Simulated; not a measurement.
# The cost of calculations on CH3AlGe

CH3AlGe has 6 atoms, and is taken here with a charge of −1 and with spin multiplicity 2. A run at the r²SCAN-D4/def2-SVPD level (106 basis functions) took 3.9 s, on 2 threads of an Arm Neoverse V2. Every run below took under ten seconds.

Neighbour distances: Al–Ge 2.49 Å, Ge–C 1.85 Å, C–H 1.10 Å. No bond of normal length joins CH2AlGe and H, which come within 1.99 Å. Single points, computed with an electronic-structure code. Settings: unrestricted. Each one ran with 2 threads of an Arm Neoverse V2.

| Method | Basis | Energy (hartree) | Wall time | Notes |
| --- | --- | --- | --- | --- |
| r²SCAN-D4 | def2-SVPD (106 functions) | −2358.86040 | 3.9 s | no search from other starts |
| HF | STO-3G (35 functions) | −2329.56229 | 0.68 s |  |

No cost ratio is given, since the runs differ in settings. ⟨S²⟩ of the unrestricted determinant reaches 1.45, against 0.75 for a pure spin state.

The r²SCAN-D4/def2-SVPD run was launched with `dft run input.yaml --threads 2 --pin off --max-ram 4350MiB --events-out events.jsonl --progress --plain --runs-dir runs`.

Each time is the wall time of a single run on a shared host, where other jobs can slow it. The program was a development build of December 2026, and later builds may differ in speed. Unless noted, its times include a search for a lower state from other starts. The results hold for the settings shown, and need not be converged.
